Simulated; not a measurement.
# SiH5O at 12 levels of theory: results, times and hardware

SiH5O has 7 atoms, and is taken here as neutral and with spin multiplicity 2. A run at the CCSD(T)/def2-TZVPP level (143 basis functions) needed 26 s, on 2 threads of an Intel Xeon Platinum 8488C (Sapphire Rapids). Every run below took under a minute.

Neighbour distances: Si–O 1.66 Å, Si–H 1.49 Å, H–H 0.75 Å. No bond of normal length joins H2 and SiH3O, which come within 2.50 Å. Single points, run with an electronic-structure code. Settings: unrestricted. Each run used 2 threads of an Intel Xeon Platinum 8488C (Sapphire Rapids).

| Method | Basis | Energy (hartree) | Correlation energy (hartree) | Wall time | Notes |
| --- | --- | --- | --- | --- | --- |
| LDA | def2-TZVPP (143 functions) | −365.90407 | – | 1.4 s |  |
| PBE-D4 | def2-TZVPP (143 functions) | −367.43658 | – | 2.4 s |  |
| B97M-V | def2-TZVPP (143 functions) | −367.58100 | – | 13 s |  |
| r²SCAN-D4 | def2-TZVPP (143 functions) | −367.61356 | – | 6.0 s |  |
| HF | STO-3G (19 functions) | −362.27719 | – | 0.15 s |  |
| B3LYP-D4 | def2-TZVPP (143 functions) | −367.71655 | – | 4.2 s |  |
| PBE0-D4 | def2-TZVPP (143 functions) | −367.46844 | – | 4.3 s |  |
| ωB97M-V | def2-TZVPP (143 functions) | −367.61325 | – | 11 s |  |
| B2PLYP | def2-TZVPP (143 functions) | −367.50249 | – | 5.0 s | 6 frozen orbitals |
| MP2 | def2-QZVPP (277 functions) | −367.08791 | −0.37586 | 21 s | 6 frozen orbitals |
| RPA@PBE | def2-TZVPP (143 functions) | −367.32367 | −0.67782 | 6.0 s | 6 frozen orbitals |
| CCSD(T) | def2-TZVPP (143 functions) | −367.09877 | −0.40035 | 26 s | 6 frozen orbitals |

No ratio to PBE-D4/def2-TZVPP is drawn for the higher levels, because of different settings or searches for a lower state.

The CCSD(T)/def2-TZVPP run was launched with `dft run in.yaml --threads 2 --pin off --events-out ev --progress --plain --max-ram 4352MiB`.

Each time is the wall time of a single run on a shared host, where other jobs can slow it. The program was a development build of December 2026, and later builds may differ in speed. Unless noted, its times include a search for a lower state from other starts. The results hold for the settings shown, and need not be converged.
